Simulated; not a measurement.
What PBE and MP2 cost for Sr2Te2

Sr2Te2 has 4 atoms, and is taken here as neutral and with spin multiplicity 5, which need not be its ground state. A run at the MP2/def2-TZVP level (166 basis functions) took 6.5 s, on 4 threads of an Intel Xeon at 2.6 GHz, building on an earlier run. Every run below took under a minute.

Neighbour distances: Sr–Te 3.30 Å, Sr–Sr 4.84 Å. Single points, computed with an electronic-structure code. Settings: def2-TZVP (166 functions); unrestricted; no search from other starts; core potential; started from an earlier run. Hardware for each run: 4 threads of an Intel Xeon at 2.6 GHz.

Method     Energy (hartree)  Correlation energy (hartree)  Wall time  Notes
LDA        −596.56041        –                             2.0 s
PBE-D4     −597.53566        –                             4.5 s
r²SCAN-D4  −597.78205        –                             24 s
PBE0-D4    −597.55569        –                             13 s
ωB97M-V    −597.35418        –                             48 s
MP2        −596.04550        −1.18240                      6.5 s      8 frozen orbitals

No ratio to PBE-D4 is drawn for the higher levels, because of a start from an earlier run.

The MP2 run was launched with:
    dft run in.yaml --threads 4 --pin off --events-out ev --progress --plain --max-ram 4787MiB

Times are wall-clock times, each measured once on a shared host, where other jobs can slow it. The program was a development build of December 2026, and later builds may differ in speed. The results hold for the settings shown, and need not be converged.
